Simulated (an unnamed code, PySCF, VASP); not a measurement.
How long does G₀W₀@PBE0 take for SiH4?

The system is SiH4 in a periodic box. A run at the G₀W₀@PBE0 level (5 atoms, 1×1×1 k mesh) needed 7.9 s in PySCF, on 2 threads of an Intel Xeon at 2.7 GHz, building on an earlier run.

Cell: 5 atoms, edges of 12.808, 13.308 and 13.808 Å, angles of 90°. Single points, run with the unnamed code. Settings: a 1×1×1 k mesh; no spin polarisation. Hardware for each run: one NVIDIA H100 GPU and 2 threads of an AMD EPYC 7R13 (Zen 3).

Method         Basis        Gap (eV)  Largest force (eV/Å)  Notes
PBE            PAW, 420 eV  7.90      0.031                 also forces
revPBE-D3(BJ)  PAW, 420 eV  7.84      0.011                 also forces
r²SCAN         PAW, 500 eV  8.78      0.221                 also forces
HSE06-D3(BJ)   PAW, 420 eV  8.98      –

No ratio to PBE is drawn for r²SCAN or HSE06-D3(BJ), since the runs differ in settings. The gap is 1.08 eV wider with HSE06-D3(BJ) than with PBE.

Another structure of this composition: 5 atoms, edges of 12.000 Å, angles of 90°. Single points, run with PySCF 2.14.0. Settings: Gaussian basis pob-tzvp-rev2 (all-electron); a 1×1×1 k mesh; no spin polarisation; integrals read from an earlier run. Hardware for each run: 2 threads of an Intel Xeon at 2.7 GHz.

Method     Gap (eV)  Correlation energy (eV/atom)  Wall time  Notes
RPA@PBE    –         −1.438                        9.6 s      5 frozen bands; time includes a second solve with a finite-size correction
G₀W₀@PBE0  17.05     –                             7.9 s      5 frozen bands

No cost ratio is given, because of a start from an earlier run. The 17.05 eV of G₀W₀@PBE0 is a quasiparticle gap; its starting point has 11.94 eV.

Cell: 5 atoms, edges of 12.808, 13.308 and 13.808 Å, angles of 90°. Its atoms' positions may differ from those above. Single points with forces and stress, run with VASP 6.6.1. Settings: plane waves to 400 eV with PAW (H, Si); a 1×1×1 k mesh; no spin polarisation; symmetry off. Each one ran with 4 MPI ranks on an Intel Xeon 6975P-C (Granite Rapids).

Method        Gap (eV)  Largest force (eV/Å)  Notes
PBE           7.91      0.001
r²SCAN+rVV10  8.73      0.203
HSE06-D3(BJ)  9.01      0.197                 PRECFOCK = Fast

From PBE to HSE06-D3(BJ) the gap goes from 7.91 to 9.01 eV.

The G₀W₀@PBE0 run was launched with:
    OMP_NUM_THREADS=2 python -u run.py > log

Times are wall-clock times, each measured once on a host shared with other jobs, which makes it rough. Gaps lie between the cell's highest filled and lowest empty level on the k mesh. The results hold for the settings shown, and need not be converged.
